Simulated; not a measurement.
What PBE and full CI cost for BNH2F

BNH2F (SMILES N[B]F) has 5 atoms, and is taken here as neutral and with spin multiplicity 4, which need not be its ground state. A run at the full CI/STO-3G level (17 basis functions) took 35 s, on 1 thread of an Arm Neoverse V2. Every run below took under five minutes.

Neighbour distances: B–F 1.32 Å, B–N 1.38 Å, N–H 1.00 to 1.01 Å. Single points, run with an electronic-structure code. Settings: STO-3G (17 functions); unrestricted. Each one ran with 1 thread of an Arm Neoverse V2.

Method    Energy (hartree)  Correlation energy (hartree)  Wall time  Notes
PBE       −177.66158        –                             1.6 s
SVWN5     −176.46345        –                             0.85 s
r²SCAN    −177.80860        –                             3.9 s
HF        −177.05684        –                             0.10 s
B3LYP     −177.85353        –                             1.5 s
PBE0      −177.69389        –                             1.5 s
ωB97M-V   −177.83617        –                             19 s
B2PLYP    −177.61662        –                             1.6 s      3 frozen orbitals
MP2       −177.12343        −0.06659                      0.12 s     3 frozen orbitals
RPA@PBE   −177.23905        −0.22485                      2.1 s      3 frozen orbitals
CCSD(T)   −177.15260        −0.09576                      0.24 s     3 frozen orbitals
CCSDT     −177.15331        −0.09646                      1.2 s      3 frozen orbitals
CCSDT(Q)  −177.15339        −0.09655                      1.5 s      3 frozen orbitals
CCSDTQ    −177.15323        −0.09639                      79 s       3 frozen orbitals
full CI   −177.15319        –                             35 s       3 frozen orbitals

No ratio to PBE is drawn for the higher levels, because of different settings or searches for a lower state. CCSDTQ lies 0.63 millihartree below CCSD(T).

The full CI run was launched with:
    dft run job.yaml --threads 1 --pin off --max-ram 2610MiB --events-out events.jsonl --progress --plain --runs-dir runs

Each time is the wall time of a single run on a shared host, where other jobs can slow it. The times of the program are those of a development build of December 2026. Unless noted, its times include a search for a lower state from other starts. The results hold for the settings shown, and need not be converged.
